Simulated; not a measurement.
# The cost of calculations on InSi19H30

InSi19H30 has 50 atoms, and is taken here with a charge of +1 and with spin multiplicity 1. A run at the PBE0-D4/def2-SVP level (518 basis functions) took 12 s, on one NVIDIA H100 GPU and 2 threads of an AMD EPYC 7R13 (Zen 3). Every run below took under a minute.

Neighbour distances: In–Si 2.57 to 2.67 Å, Si–Si 2.34 to 2.37 Å, Si–H 1.50 to 1.51 Å. Single points, computed with an electronic-structure code. Settings: def2-SVP (518 functions); no search from other starts; density fitting; core potential. Each run used one NVIDIA H100 GPU and 2 threads of an AMD EPYC 7R13 (Zen 3).

| Method | Energy (hartree) | HOMO–LUMO gap (eV) | Wall time | Notes |
| --- | --- | --- | --- | --- |
| PBE-D4 | −5703.92854 | 0.21 | 9.5 s | started from an earlier run |
| PBE0-D4 | −5704.48439 | 1.36 | 12 s |  |
| ωB97M-V | −5706.14221 | 4.64 | 20 s | started from an earlier run |

No ratio to PBE-D4 is drawn for PBE0-D4 or ωB97M-V, because of different settings or a start from an earlier run.

The PBE0-D4 run was launched with `dft run in.yaml --threads 2 --pin off --events-out ev --progress --plain --max-ram 32768MiB --backend cuda --devices 0, --max-vram 18GiB`.

Each time is the wall time of a single run on a shared host, where other jobs can slow it. Other jobs may have used the GPU too. The times of the program are those of a development build of December 2026. The results hold for the settings shown, and need not be converged.
